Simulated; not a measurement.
The cost of calculations on CH4BOS

CH4BOS has 8 atoms, and is taken here with a charge of +1 and with spin multiplicity 1. A run at the CCSD(T)/aug-cc-pVDZ level (132 basis functions) finished in 26 s, on 1 thread of an Intel Xeon at 2.7 GHz. Every run below took under a minute.

Neighbour distances include: C–S 1.95 Å, B–S 1.83 Å, C–O 1.16 Å, S–H 1.35 Å. Single points, run with an electronic-structure code. Settings: aug-cc-pVDZ (132 functions). Each run used 1 thread of an Intel Xeon at 2.7 GHz.

Method                Energy (hartree)  Correlation energy (hartree)  Wall time  Notes
SVWN5                 −535.88548        –                             1.8 s
revPBE-D4             −538.37164        –                             3.6 s
B97M-V                −538.34897        –                             11 s
B3LYP-D3(BJ)          −538.49318        –                             4.2 s
CAM-B3LYP-D3(BJ)-ATM  −538.40160        –                             4.8 s
ωB97X                 −538.41906        –                             9.0 s
B2PLYP                −538.19173        –                             13 s       8 frozen orbitals
RPA@PBE               −537.84213        −0.90231                      6.3 s      8 frozen orbitals
CCSD(T)               −537.59220        −0.60851                      26 s       8 frozen orbitals

With matching settings and hardware, B3LYP-D3(BJ) took about 2.4 times as long as SVWN5, B2PLYP about 7.1 times and RPA@PBE about 3.6 times. No ratio to SVWN5 is drawn for CCSD(T), since the runs differ in settings.

The CCSD(T) run was launched with:
    dft run molecule.yaml --threads 1 --pin off --max-ram 2610MiB --events-out events.jsonl --progress --plain --runs-dir runs

Each time is the wall time of a single run on a shared host, where other jobs can slow it. The program was a development build of December 2026, and later builds may differ in speed. Unless noted, its times include a search for a lower state from other starts. Results belong to these settings; their convergence is not shown here.
